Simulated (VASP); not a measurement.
# What PBE and r²SCAN cost for WS2

The system is a periodic cell of composition WS2. A run at the r²SCAN level (24 atoms, 2×2×2 k mesh) finished in 55 min in VASP, with 1 MPI rank on an Intel Xeon.

Cell: 24 atoms, space group P1, edges of 8.291 Å, angles of 60°, 16.79 Å³ per atom. Single point with forces, stress and fields on a grid, computed with VASP 6.6.1. Settings: plane waves to 520 eV with PAW (S, W_sv); a 2×2×2 k mesh; no spin polarisation. PBE took 23 min with 1 MPI rank on an Intel Xeon. Result: no gap, pressure 0.8 GPa, largest force 0.950 eV/Å.

The forces show that the atoms are well away from equilibrium.

Cell: 24 atoms, space group P1, edges of 8.291 Å, angles of 60°, 16.79 Å³ per atom. Its atoms' positions may differ from those above. Single point with forces, stress and fields on a grid, run with VASP 6.6.1. Settings: plane waves to 520 eV with PAW (S, W_sv); a 2×2×2 k mesh; no spin polarisation. r²SCAN took 55 min with 1 MPI rank on an Intel Xeon. Result: no gap, pressure 1.8 GPa, largest force 2.143 eV/Å.

The forces show that the atoms are well away from equilibrium. The time of r²SCAN includes a first step with PBE, which took 19 min.

Each step of the r²SCAN run was launched with `mpirun -np 1 vasp_std > vasp.out`.

Times are wall-clock times, each measured once on a host shared with other jobs, which makes it rough. The 2×2×2 mesh is coarse, and a denser one would cost more. Results belong to these settings; their convergence is not shown here.
